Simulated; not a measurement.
# Timings for AlBH4O: PBE, CCSD(T) and more

AlBH4O has 7 atoms, and is taken here as neutral and with spin multiplicity 1. A run at the CCSD(T)/def2-TZVPP level (160 basis functions) finished in 21 s, on 2 threads of an Arm Neoverse V1. Every run below took under a minute.

Neighbour distances: Al–O 2.09 Å, Al–B 2.17 Å, O–H 0.96 Å, B–H 1.21 Å. Single points, computed with an electronic-structure code. Settings: def2-TZVPP (160 functions). Each run used 2 threads of an Arm Neoverse V1.
- PBE-D4: 1.8 s; energy −344.60832 hartree
- r²SCAN-D4: 3.9 s; energy −344.78059 hartree
- B3LYP-D4: 2.0 s; energy −344.91175 hartree
- PBE0-D4: 2.0 s; energy −344.63770 hartree, HOMO–LUMO gap 2.43 eV
- ωB97M-V: 7.5 s; energy −344.80859 hartree
- CCSD(T) (7 frozen orbitals): 21 s; energy −344.23551 hartree, correlation energy −0.47359 hartree

With matching settings and hardware, r²SCAN-D4 took about 2.2 times as long as PBE-D4, ωB97M-V about 4.1 times and CCSD(T) about 12 times.

The CCSD(T) run was launched with `dft run in.yaml --threads 2 --pin off --events-out ev --progress --plain --max-ram 4352MiB`.

Times are wall-clock times, each measured once on a host shared with other jobs, which makes it rough. The program was a development build of December 2026, and later builds may differ in speed. Unless noted, its times include a search for a lower state from other starts. The results hold for the settings shown, and need not be converged.
